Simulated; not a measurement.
# What B3LYP5 and PBE-QIDH cost for CH8GaNSi

CH8GaNSi has 12 atoms, and is taken here with a charge of −1 and with spin multiplicity 2. A run at the PBE-QIDH/def2-SVPD level (166 basis functions) needed 33 s, on 4 threads of an Arm Neoverse V1. Every run below took under a minute.

Neighbour distances include: Ga–Si 2.41 Å, Si–N 1.73 Å, Si–C 1.87 Å, Ga–H 1.58 Å. Single points with forces, run with an electronic-structure code. Settings: unrestricted. Each one ran with 4 threads of an Arm Neoverse V1.
- B3LYP5 (cc-pVDZ, 113 functions): 8.0 s; energy −2311.81144 hartree
- PBE-QIDH (def2-SVPD, 166 functions; 16 frozen orbitals): 33 s; energy −2310.68389 hartree

No ratio is drawn from the two times, since the runs differ in settings.

The PBE-QIDH/def2-SVPD run was launched with `dft run in.yaml --threads 4 --pin off --events-out ev --progress --plain --max-ram 10444MiB`.

Times are wall-clock times, each measured once on a shared host, where other jobs can slow it. The program was a development build of December 2026, and later builds may differ in speed. Unless noted, its times include a search for a lower state from other starts. The results hold for the settings shown, and need not be converged.
